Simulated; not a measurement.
# How long does r²SCAN take for C16H21B?

C16H21B (SMILES Cc1ccc(C2C3CB4CC(C3)CC2C4)cc1) has 38 atoms, and is taken here as neutral and with spin multiplicity 1. A run at the r²SCAN-D4/def2-SVP level (343 basis functions) needed 3.3 s, on 8 threads of an Intel Xeon 6975P-C (Granite Rapids). Every run below took under ten seconds.

Neighbour distances: C–C 1.38 to 1.55 Å, B–C 1.57 Å, C–H 1.08 to 1.10 Å. Single points, run with an electronic-structure code. Hardware for each run: 8 threads of an Intel Xeon 6975P-C (Granite Rapids).

| Method | Basis | Energy (hartree) | HOMO–LUMO gap (eV) | Wall time | Notes |
| --- | --- | --- | --- | --- | --- |
| r²SCAN-D4 | def2-SVP (343 functions) | −646.37832 | 4.89 | 3.3 s | no search from other starts |
| HF | STO-3G (106 functions) | −635.19971 | – | 0.74 s |  |

No ratio is drawn from the two times, since the runs differ in settings.

The r²SCAN-D4/def2-SVP run was launched with `dft run input.yaml --threads 8 --pin off --max-ram 20880MiB --events-out events.jsonl --progress --plain --runs-dir runs`.

Each time is the wall time of a single run on a host shared with other jobs, which makes it rough. The program was a development build of December 2026, and later builds may differ in speed. Unless noted, its times include a search for a lower state from other starts. Results belong to these settings; their convergence is not shown here.
